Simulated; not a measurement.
Timings for BN2: PBE, CCSD(T) and more

BN2 has 3 atoms, and is taken here as neutral and with spin multiplicity 6, which need not be its ground state. A run at the CCSD(T)/cc-pVDZ level (42 basis functions) took 12 s, on 1 thread of an AMD EPYC. Every run below took under a minute.

Neighbour distances: N–N 1.17 Å, B–N 1.31 Å. Single points, run with an electronic-structure code. Settings: unrestricted. Each one ran with 1 thread of an AMD EPYC.

Method   Basis                   Energy (hartree)  Correlation energy (hartree)  Wall time  Notes
PBE      cc-pVDZ (42 functions)  −133.71180        –                             16 s
revPBE   cc-pVDZ (42 functions)  −133.84535        –                             18 s
r²SCAN   cc-pVDZ (42 functions)  −133.81855        –                             20 s
HF       cc-pVDZ (42 functions)  −133.22647        –                             2.9 s
B3LYP    cc-pVDZ (42 functions)  −133.87368        –                             8.0 s
PBE0     cc-pVDZ (42 functions)  −133.72586        –                             7.5 s
ωB97M-V  cc-pVDZ (42 functions)  −133.82461        –                             27 s
B2PLYP   cc-pVDZ (42 functions)  −133.74068        –                             7.0 s      3 frozen orbitals
MP2      STO-3G (15 functions)   −131.48640        −0.04952                      1.2 s      3 frozen orbitals; also forces
RPA@PBE  cc-pVDZ (42 functions)  −133.65982        −0.46799                      16 s       3 frozen orbitals
CCSD(T)  cc-pVDZ (42 functions)  −133.51662        −0.29015                      12 s       3 frozen orbitals

No ratio to PBE/cc-pVDZ is drawn for the higher levels, because of different settings or searches for a lower state. A busy host probably lengthened the run of HF/cc-pVDZ.

The CCSD(T)/cc-pVDZ run was launched with:
    dft run in.yaml --threads 1 --pin off --events-out ev --progress --plain --max-ram 2393MiB

Each time is the wall time of a single run on a shared host, where other jobs can slow it. The program was a development build of December 2026, and later builds may differ in speed. Unless noted, its times include a search for a lower state from other starts. Results belong to these settings; their convergence is not shown here.
